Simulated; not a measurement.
# Al2Sb2 at 3 levels of theory: results, times and hardware

Al2Sb2 has 4 atoms, and is taken here as neutral and with spin multiplicity 1. A run at the PBE0-D4/def2-TZVP level (174 basis functions) needed 2.8 s, on 4 threads of an Arm Neoverse V2. Every run below took under ten seconds.

Neighbour distances: Sb–Sb 2.68 Å, Al–Sb 2.67 to 3.20 Å, Al–Al 2.65 Å. Single points, run with an electronic-structure code. Settings: def2-TZVP (174 functions); no search from other starts; core potential. Each one ran with 4 threads of an Arm Neoverse V2.
- PBE-D4 (started from an earlier run): 2.2 s; energy −965.15423 hartree
- r²SCAN-D4 (started from an earlier run): 4.3 s; energy −965.53988 hartree, HOMO–LUMO gap 0.05 eV
- PBE0-D4: 2.8 s; energy −965.20570 hartree, HOMO–LUMO gap 1.32 eV

No ratio to PBE-D4 is drawn for r²SCAN-D4 or PBE0-D4, because of different settings or a start from an earlier run.

The PBE0-D4 run was launched with `dft run in.yaml --threads 4 --pin off --events-out ev --progress --plain --max-ram 4787MiB`.

Each time is the wall time of a single run on a shared host, where other jobs can slow it. The times of the program are those of a development build of December 2026. Results belong to these settings; their convergence is not shown here.
